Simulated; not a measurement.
# The cost of calculations on C5H3PS

C5H3PS (SMILES P#Cc1cccs1) has 10 atoms, and is taken here as neutral and with spin multiplicity 3, which need not be its ground state. A run at the PBE0/def2-SVPD level (175 basis functions) needed 23 s, on 2 threads of an Intel Xeon at 2.7 GHz. Every run below took under a minute.

Neighbour distances: C–S 1.72 to 1.76 Å, C–P 1.56 Å, C–C 1.38 to 1.42 Å, C–H 1.09 Å. Single point, run with an electronic-structure code. Settings: def2-SVPD (175 functions); unrestricted. PBE0 took 23 s on 2 threads of an Intel Xeon at 2.7 GHz. Result: energy −930.88396 hartree.

Another geometry was used too. Neighbour distances: C–S 1.72 to 1.75 Å, C–P 1.56 Å, C–C 1.36 to 1.40 Å, C–H 1.07 to 1.08 Å. Single point, computed with an electronic-structure code. Settings: def2-SVP (121 functions); unrestricted; no search from other starts. r²SCAN-D4 took 6.3 s on 2 threads of an Intel Xeon at 2.7 GHz. Result: energy −931.21059 hartree.

The PBE0/def2-SVPD run was launched with `dft run input.yaml --threads 2 --pin off --max-ram 4350MiB --events-out events.jsonl --progress --plain --runs-dir runs`.

Each time is the wall time of a single run on a host shared with other jobs, which makes it rough. The times of the program are those of a development build of December 2026. Unless noted, its times include a search for a lower state from other starts. The results hold for the settings shown, and need not be converged.
